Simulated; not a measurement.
# How long does CCSD(T) take for C2H7NSi2?

C2H7NSi2 (SMILES C1=N[SiH2]C[SiH2]1) has 12 atoms, and is taken here as neutral and with spin multiplicity 1. A run at the CCSD(T)/def2-TZVPP level (275 basis functions) needed 2.7 min, on 4 threads of an Arm Neoverse V2. Every run below took under five minutes.

Neighbour distances include: Si–N 1.76 Å, Si–C 1.88 to 1.91 Å, C–N 1.27 Å, Si–H 1.49 Å. Single points, run with an electronic-structure code. Each one ran with 4 threads of an Arm Neoverse V2.

| Method | Basis | Energy (hartree) | Correlation energy (hartree) | HOMO–LUMO gap (eV) | Dipole (D) | Wall time | Notes |
| --- | --- | --- | --- | --- | --- | --- | --- |
| PBE-D4 | def2-TZVPP (275 functions) | −713.76835 | – | 3.19 | 1.71 | 2.9 s | also forces |
| r²SCAN-D4 | def2-TZVPP (275 functions) | −714.10601 | – | 3.60 | 1.80 | 6.0 s | also forces |
| B3LYP-D4 | def2-TZVPP (275 functions) | −714.30114 | – | 5.15 | 1.86 | 6.0 s | also forces |
| PBE0-D4 | def2-TZVPP (275 functions) | −713.83844 | – | 5.59 | – | 3.5 s |  |
| ωB97X-V | def2-TZVPP (275 functions) | −714.10647 | – | 10.26 | – | 9.0 s |  |
| B2PLYP | def2-TZVPP (275 functions) | −713.87753 | – | – | – | 7.0 s | 13 frozen orbitals |
| MP2 | def2-QZVPP (521 functions) | −713.05107 | −0.81873 | – | – | 27 s | 13 frozen orbitals |
| CCSD(T) | def2-TZVPP (275 functions) | −713.06137 | −0.85322 | – | – | 2.7 min | 13 frozen orbitals |

On like hardware and at like settings, r²SCAN-D4/def2-TZVPP took about 2.1 times as long as PBE-D4/def2-TZVPP, and B3LYP-D4/def2-TZVPP about 2.1 times. No ratio to PBE-D4/def2-TZVPP is drawn for the other higher levels, since the runs differ in settings.

The CCSD(T)/def2-TZVPP run was launched with `dft run in.yaml --threads 4 --pin off --events-out ev --progress --plain --max-ram 10444MiB`.

Times are wall-clock times, each measured once on a host shared with other jobs, which makes it rough. The times of the program are those of a development build of December 2026. Unless noted, its times include a search for a lower state from other starts. Results belong to these settings; their convergence is not shown here.
